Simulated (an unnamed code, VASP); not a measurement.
# ScGaS3: results and run times by method

The system is a crystal of composition ScGaS3. A relaxation of cell and atoms at the r²SCAN+rVV10 level (10 atoms, 6×6×6 k mesh) took 93 s in the unnamed code, on 4 threads of an Arm Neoverse V1.

Starting cell: 10 atoms, space group P6_3/mmc, edges of 6.403, 6.403 and 5.030 Å, angles of 90°, 90° and 120°, 17.86 Å³ per atom. Relaxation of cell and atoms, run with the unnamed code. Settings: plane waves to 500 eV with PAW; a 6×6×6 k mesh; no spin polarisation. r²SCAN+rVV10 took 93 s on 4 threads of an Arm Neoverse V1. Result: relaxed volume 18.41 Å³/atom, no gap.

The cell is the same as at the start above. Single point with forces and stress, run with VASP 6.6.1. Settings: plane waves to 520 eV with PAW (Ga_d, S, Sc_sv); a 6×6×6 k mesh; no spin polarisation; PBEsol. Result: no gap, pressure 0.0 GPa.

A busy host probably lengthened the run of PBEsol.

The r²SCAN+rVV10 run was launched with `dft run input.yaml --threads 4 --pin off --max-ram 4608MiB --backend cpu --events-out ev --progress --plain --runs-dir out`.

Times are wall-clock times, each measured once on a shared host, where other jobs can slow it. The times of the unnamed code are those of a development build of December 2026. Results belong to these settings; their convergence is not shown here.
